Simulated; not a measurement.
# How long does r²SCAN take for ZrF2?

The system is a crystal of composition ZrF2. A run at the r²SCAN level (3 atoms, 12×12×12 k mesh) needed 37 s, on 1 thread of an Arm Neoverse V2.

Cell: 3 atoms, space group R3m, edges of 6.113 Å, angles of 29.3°, 16.16 Å³ per atom. Single points, run with an electronic-structure code. Settings: a 12×12×12 k mesh; no spin polarisation. Each run used 1 thread of an Arm Neoverse V2.

| Method | Basis | Gap (eV) | Pressure (GPa) | Largest force (eV/Å) | Wall time | Notes |
| --- | --- | --- | --- | --- | --- | --- |
| PBE | PAW, 420 eV | 1.40 | – | – | 20 s | started from an earlier run; also bands on a path |
| r²SCAN | PAW, 500 eV | 1.78 | −2.4 | 0.213 | 37 s | also forces and stress |

No ratio is drawn from the two times, since the runs differ in settings.

The r²SCAN run was launched with `dft run input.yaml --threads 1 --pin off --max-ram 2560MiB --backend cpu --events-out ev --progress --plain --runs-dir out`.

Each time is the wall time of a single run on a host shared with other jobs, which makes it rough. The program was a development build of December 2026, and later builds may differ in speed. Gaps are read on the k mesh, which can miss the band edges. The results hold for the settings shown, and need not be converged.
